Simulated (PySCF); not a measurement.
# How long does HSE06 take for CH3BBrO?

CH3BBrO (SMILES CO[B]Br) has 7 atoms, and is taken here as neutral and with spin multiplicity 2. A run at the HSE06/def2-SVPD level (128 basis functions) needed 11 s in PySCF, on 1 thread of an Arm Neoverse V2. Every run below took under a minute.

Neighbour distances: B–Br 1.93 Å, C–O 1.42 Å, B–O 1.32 Å, C–H 1.10 Å. Single points, run with PySCF 2.14.0 (with in-house routines). Settings: unrestricted; density fitting. Hardware for each run: 1 thread of an Arm Neoverse V2.
- HSE06 (def2-SVPD, 128 functions): 11 s; energy −2713.27048 hartree, dipole 2.39 D
- LC-ωPBE (def2-SVP, 89 functions): 6.4 s; energy −2713.27915 hartree, dipole 2.63 D
- M06-2X (def2-TZVP, 159 functions): 20 s; energy −2714.17863 hartree, dipole 2.33 D

No ratio to HSE06/def2-SVPD is drawn for LC-ωPBE/def2-SVP or M06-2X/def2-TZVP, since the runs differ in settings.

Times are wall-clock times, each measured once on a shared host, where other jobs can slow it. Results belong to these settings; their convergence is not shown here.
